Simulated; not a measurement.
# The cost of calculations on CHAlSeZn

CHAlSeZn (SMILES [CH-]1[Al+][Zn][Se]1) has 5 atoms, and is taken here as neutral and with spin multiplicity 3, which need not be its ground state. A run at the CCSD(T)/def2-SVP level (100 basis functions) finished in 2.8 min, on 1 thread of an Arm Neoverse N1. Every run below took under five minutes.

Neighbour distances include: Zn–Se 2.65 Å, Zn–Al 2.63 Å, C–Se 1.88 Å, Al–C 1.95 Å. Single points, run with an electronic-structure code. Settings: unrestricted. Hardware for each run: 1 thread of an Arm Neoverse N1.

| Method | Basis | Energy (hartree) | Correlation energy (hartree) | Wall time | Notes |
| --- | --- | --- | --- | --- | --- |
| MP2 | def2-TZVPP (199 functions) | −4459.26395 | −1.28344 | 1.8 min | 20 frozen orbitals |
| CCSD(T) | def2-SVP (100 functions) | −4458.08883 | −0.78151 | 2.8 min | 20 frozen orbitals |

No cost ratio is given, since the runs differ in settings. ⟨S²⟩ of the unrestricted determinant reaches 2.22, against 2.00 for a pure spin state.

The CCSD(T)/def2-SVP run was launched with `dft run input.yaml --threads 1 --pin off --max-ram 2610MiB --events-out events.jsonl --progress --plain --runs-dir runs`.

Each time is the wall time of a single run on a host shared with other jobs, which makes it rough. The times of the program are those of a development build of December 2026. Unless noted, its times include a search for a lower state from other starts. Results belong to these settings; their convergence is not shown here.
